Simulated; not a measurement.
Timings for LiCuCO3: PBE and r²SCAN

The system is a periodic cell of composition LiCuCO3. A run at the r²SCAN level (24 atoms, 5×7×2 k mesh) needed 4.8 min, on 1 thread of an Arm Neoverse V1.

Cell: 24 atoms, space group Pc, edges of 4.809, 3.215 and 17.136 Å, angles of 90°, 93.2° and 90°, 11.02 Å³ per atom. Single points with forces, stress, populations and field gradients, run with an electronic-structure code. Settings: a 5×7×2 k mesh; no spin polarisation. Hardware for each run: 1 thread of an Arm Neoverse V1.

Method  Basis        Gap (eV)  Pressure (GPa)  Largest force (eV/Å)  Wall time
PBE     PAW, 420 eV  2.04      −0.8            0.452                 2.4 min
r²SCAN  PAW, 500 eV  2.28      −5.1            1.004                 4.8 min

No cost ratio is given, since the runs differ in settings.

The r²SCAN run was launched with:
    dft run input.yaml --threads 1 --pin off --max-ram 2560MiB --backend cpu --events-out ev --progress --plain --runs-dir out

Each time is the wall time of a single run on a shared host, where other jobs can slow it. The times of the program are those of a development build of December 2026. Gaps are read on the k mesh, which can miss the band edges. Results belong to these settings; their convergence is not shown here.
